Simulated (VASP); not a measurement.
# What PBE and r²SCAN cost for Fr

The system is a crystal of composition Fr. A run at the r²SCAN level (2 atoms, 8×8×6 k mesh) needed 18 min in VASP, with 1 MPI rank on an Intel Xeon.

Cell: 2 atoms, space group P6_3/mmc, edges of 5.925, 5.925 and 9.677 Å, angles of 90°, 90° and 120°, 147.09 Å³ per atom. Single points with forces and stress, run with VASP 6.6.1. Settings: an 8×8×6 k mesh; no spin polarisation.
- PBE (plane waves to 500 eV with PAW (Fr_sv)): 2.0 min with 1 MPI rank on an AMD EPYC (Zen 5); no gap, pressure −0.3 GPa
- r²SCAN (plane waves to 550 eV with PAW (Fr_sv)): 18 min with 1 MPI rank on an Intel Xeon; no gap, pressure −0.2 GPa

No cost ratio is given, since the runs differ in hardware and settings. The time of r²SCAN includes a first step with PBE, which took 2.8 min.

Each step of the r²SCAN run was launched with `mpirun -np 1 vasp_std > vasp.out`.

Times are wall-clock times, each measured once on a shared host, where other jobs can slow it. Results belong to these settings; their convergence is not shown here.
